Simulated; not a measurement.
# How long does CCSD(T) take for C2H15N5Ti?

C2H15N5Ti has 23 atoms, and is taken here as neutral and with spin multiplicity 1. A run at the CCSD(T)/def2-TZVPP level took 66 s, on one NVIDIA H100 GPU and 4 threads of an AMD EPYC 7R13 (Zen 3). Every run below took under five minutes.

Neighbour distances include: Ti–N 1.89 to 2.39 Å, Ti–C 2.95 Å, C–N 1.44 Å, N–H 1.02 Å. Single points, run with an electronic-structure code. Settings: def2-TZVPP. Each one ran with one NVIDIA H100 GPU and 4 threads of an AMD EPYC 7R13 (Zen 3).

| Method | Energy (hartree) | Dipole (D) | Wall time | Notes |
| --- | --- | --- | --- | --- |
| PBE-D4 | −1208.11425 | 2.87 | 7.3 s | also forces |
| r²SCAN-D4 | −1208.53653 | 2.96 | 7.6 s | also forces |
| B3LYP-D4 | −1208.81987 | 2.99 | 6.7 s | also forces |
| PBE0-D4 | −1208.14120 | 3.02 | 7.6 s | also forces |
| ωB97M-V | −1208.51799 | 3.06 | 7.1 s | also forces |
| PBE-QIDH | −1207.96458 | – | 8.6 s |  |
| MP2 | −1207.28223 | – | 6.9 s |  |
| CCSD(T) | −1207.42816 | – | 66 s |  |

No ratio to PBE-D4 is drawn for the higher levels, because of different settings or a GPU on a shared host.

Each time is the wall time of a single run on a shared host, where other jobs can slow it. Other jobs may have used the GPU too. The program was a development build of December 2026, and later builds may differ in speed. Unless noted, its times include a search for a lower state from other starts. Results belong to these settings; their convergence is not shown here.
